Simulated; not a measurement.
# CH3Al2FO2 at 2 levels of theory: results, times and hardware

CH3Al2FO2 (SMILES [F][Al]1[O][CH]1[O][AlH2]) has 9 atoms, and is taken here as neutral and with spin multiplicity 1. A geometry optimisation at the B3LYP/def2-SVP level (107 basis functions) needed 71 s, on 2 threads of an Arm Neoverse V2. Every run below took under five minutes.

Neighbour distances at the start include: Al–F 1.75 Å, Al–O 1.83 to 1.85 Å, Al–C 1.97 Å, C–O 1.35 to 1.44 Å. Geometry optimisations, run with an electronic-structure code. Settings: def2-SVP (107 functions).

| Method | Energy (hartree) | Dipole (D) | Wall time | Hardware |
| --- | --- | --- | --- | --- |
| PBE-D4 | −774.22325 | 2.16 | 27 s | 4 threads, Arm Neoverse V1 |
| B3LYP | −774.84958 | 0.92 | 71 s | 2 threads, Arm Neoverse V2 |

No ratio is drawn from the two times, since the runs differ in hardware and settings.

The B3LYP run was launched with `dft run input.yaml --threads 2 --pin off --max-ram 3072MiB --backend cpu --events-out ev --progress --plain --runs-dir out`.

Each time is the wall time of a single run on a shared host, where other jobs can slow it. The times of the program are those of a development build of December 2026. Unless noted, its times include a search for a lower state from other starts. Results belong to these settings; their convergence is not shown here.
